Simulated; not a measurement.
# Timings for LiRh2Bi: PBE and r²SCAN

The system is a crystal of composition LiRh2Bi. A relaxation of cell and atoms at the r²SCAN level (4 atoms, 12×12×12 k mesh) needed 89 s, on 1 thread of an Arm Neoverse V2.

Starting cell: 4 atoms, space group Fm-3m, edges of 4.490 Å, angles of 60°, 16.00 Å³ per atom. Relaxations of cell and atoms, computed with an electronic-structure code. Settings: a 12×12×12 k mesh; no spin polarisation.
- PBE (plane waves to 420 eV with PAW): 15 s on 1 thread of an Intel Xeon 6975P-C (Granite Rapids); relaxed volume 15.99 Å³/atom, no gap
- r²SCAN (plane waves to 500 eV with PAW): 89 s on 1 thread of an Arm Neoverse V2; relaxed volume 15.56 Å³/atom, no gap

No cost ratio is given, since the runs differ in hardware and settings.

The r²SCAN run was launched with `dft run input.yaml --threads 1 --pin off --max-ram 2560MiB --backend cpu --events-out ev --progress --plain --runs-dir out`.

Times are wall-clock times, each measured once on a shared host, where other jobs can slow it. The program was a development build of December 2026, and later builds may differ in speed. Results belong to these settings; their convergence is not shown here.
